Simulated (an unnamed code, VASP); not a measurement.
# How long does PBE0 take for TiO?

The system is a crystal of composition TiO. A relaxation of cell and atoms at the PBE0 level (2 atoms, 5×5×5 k mesh) finished in 56 min in VASP, with 1 MPI rank on an AMD EPYC 7R13 (Zen 3).

Starting cell: 2 atoms, space group Pm-3m, edges of 2.708 Å, angles of 90°, 9.93 Å³ per atom. Relaxations of cell and atoms, computed with VASP 6.6.1. Settings: plane waves to 600 eV with PAW (O, Ti_sv); no spin polarisation.
- SCAN (10×10×10 mesh): 5.2 min with 1 MPI rank on an Intel Xeon Platinum 8375C (Ice Lake); relaxed volume 9.06 Å³/atom, no gap
- r²SCAN-D3(BJ) (10×10×10 mesh): 2.4 min with 1 MPI rank on an Intel Xeon Platinum 8375C (Ice Lake); relaxed volume 8.95 Å³/atom, no gap
- PBE0 (5×5×5 mesh): 56 min with 1 MPI rank on an AMD EPYC 7R13 (Zen 3); relaxed volume 8.94 Å³/atom, no gap

No ratio to SCAN is drawn for PBE0, since the runs differ in hardware and settings. The time of PBE0 includes a first relaxation with PBE, which took 12 s. A busy host probably lengthened the run of PBE0.

The cell is the same as at the start above. Single points with forces and stress, computed with the unnamed code. Settings: no spin polarisation.
- PBE (plane waves to 420 eV with PAW; 10×10×10 mesh; also fields on a grid): no gap, pressure −13.6 GPa
- r²SCAN+U (plane waves to 500 eV with PAW; 7×7×7 mesh; U = 4 eV on Ti): no gap, pressure −11.7 GPa
- PBE0 (plane waves to 420 eV with PAW; 5×5×5 mesh; also fields on a grid): no gap, pressure −21.1 GPa

No ratio to PBE is drawn for r²SCAN+U or PBE0, since the runs differ in hardware and settings.

Each step of the PBE0 (VASP) run was launched with `mpirun -np 1 vasp_std > vasp.out`.

Each time is the wall time of a single run on a shared host, where other jobs can slow it. The 5×5×5 mesh is coarse, and a denser one would cost more. Results belong to these settings; their convergence is not shown here.
